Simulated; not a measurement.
# How long does CCSD(T) take for Si2NH6Cl3?

Si2NH6Cl3 has 12 atoms, and is taken here as neutral and with spin multiplicity 1. A run at the CCSD(T)/def2-TZVPP level (325 basis functions) needed 10 s, on one NVIDIA H100 GPU and 4 threads of an AMD EPYC 7R13 (Zen 3).

Neighbour distances: Si–Cl 2.05 Å, Si–Si 2.33 Å, Si–H 1.48 to 1.49 Å, N–H 1.01 Å. No bond of normal length joins Si2H3Cl3 and NH3, which come within 2.78 Å. The geometry need not be a minimum. Single points, run with an electronic-structure code.

| Method | Basis | Energy (hartree) | Correlation energy (hartree) | HOMO–LUMO gap (eV) | Wall time | Hardware | Notes |
| --- | --- | --- | --- | --- | --- | --- | --- |
| LDA | def2-TZVPP (325 functions) | −2010.93070 | – | – | 5.5 s | 1 × NVIDIA H100 + 4 threads, AMD EPYC 7R13 (Zen 3) |  |
| PBE-D4 | def2-TZVPP (325 functions) | −2017.27334 | – | – | 4.1 s | 1 × NVIDIA H100 + 4 threads, AMD EPYC 7R13 (Zen 3) |  |
| B97M-V | def2-TZVPP (325 functions) | −2017.68702 | – | – | 8.5 s | 1 × NVIDIA H100 + 4 threads, AMD EPYC 7R13 (Zen 3) |  |
| r²SCAN-D4 | def2-TZVPP (325 functions) | −2018.02803 | – | – | 5.5 s | 1 × NVIDIA H100 + 4 threads, AMD EPYC 7R13 (Zen 3) |  |
| HF | STO-3G (56 functions) | −1992.33534 | – | – | 0.20 s | 4 threads, AMD EPYC 7R13 (Zen 3) |  |
| B3LYP-D4 | def2-TZVPP (325 functions) | −2018.30801 | – | – | 4.9 s | 1 × NVIDIA H100 + 4 threads, AMD EPYC 7R13 (Zen 3) |  |
| PBE0-D4 | def2-TZVPP (325 functions) | −2017.44728 | – | 7.57 | 5.5 s | 1 × NVIDIA H100 + 4 threads, AMD EPYC 7R13 (Zen 3) |  |
| ωB97M-V | def2-TZVPP (325 functions) | −2018.05998 | – | – | 8.0 s | 1 × NVIDIA H100 + 4 threads, AMD EPYC 7R13 (Zen 3) |  |
| PBE-QIDH | def2-TZVPP (325 functions) | −2017.01089 | – | – | 4.4 s | 1 × NVIDIA H100 + 4 threads, AMD EPYC 7R13 (Zen 3) | 26 frozen orbitals |
| MP2 | def2-QZVPP (587 functions) | −2015.75778 | −1.14546 | – | 8.5 s | 1 × NVIDIA H100 + 4 threads, AMD EPYC 7R13 (Zen 3) | 26 frozen orbitals |
| RPA@PBE | def2-TZVPP (325 functions) | −2016.24548 | −1.77300 | – | 4.9 s | 1 × NVIDIA H100 + 4 threads, AMD EPYC 7R13 (Zen 3) | 26 frozen orbitals |
| CCSD(T) | def2-TZVPP (325 functions) | −2015.73162 | −1.17775 | – | 10 s | 1 × NVIDIA H100 + 4 threads, AMD EPYC 7R13 (Zen 3) | 26 frozen orbitals |

No ratio to PBE-D4/def2-TZVPP is drawn for the higher levels, because of different settings or a GPU on a shared host.

The CCSD(T)/def2-TZVPP run was launched with `dft run in.yaml --threads 4 --pin off --events-out ev --progress --plain --max-ram 66560MiB --backend cuda --devices 0, --max-vram 37GiB`.

Times are wall-clock times, each measured once on a host shared with other jobs, which makes it rough. Other jobs may have used the GPU too. The times of the program are those of a development build of December 2026. Unless noted, its times include a search for a lower state from other starts. Results belong to these settings; their convergence is not shown here.
